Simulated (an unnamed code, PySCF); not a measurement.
C4H6O: results and run times by method

C4H6O (SMILES C=C=CCO) has 11 atoms, and is taken here as neutral and with spin multiplicity 1.

Neighbour distances: C–O 1.41 Å, C–C 1.29 to 1.51 Å, O–H 0.96 Å, C–H 1.08 to 1.10 Å. Single points, run with the unnamed code. Each run used 4 threads of an Arm Neoverse V1.

Method     Basis                     Energy (hartree)  Wall time  Notes
r²SCAN-D4  def2-SVP (100 functions)  −230.87288        0.91 s     no search from other starts
HF         STO-3G (31 functions)     −226.83047        0.10 s

No ratio is drawn from the two times, since the runs differ in settings.

Another geometry was used too. Neighbour distances: C–O 1.42 Å, C–C 1.27 to 1.58 Å, O–H 0.97 Å, C–H 1.04 to 1.12 Å. The geometry need not be a minimum. TDDFT calculation with polarisability, run with PySCF 2.14.0 (with in-house routines). Settings: def2-SVPD (151 functions); density fitting; PBE0 (5 singlets). Result: lowest singlet excitation 5.53 eV, HOMO–LUMO gap 7.26 eV.

The r²SCAN-D4/def2-SVP run was launched with:
    dft run input.yaml --threads 4 --pin off --max-ram 8700MiB --events-out events.jsonl --progress --plain --runs-dir runs

Times are wall-clock times, each measured once on a host shared with other jobs, which makes it rough. The times of the unnamed code are those of a development build of December 2026. Unless noted, its times include a search for a lower state from other starts. The results hold for the settings shown, and need not be converged.
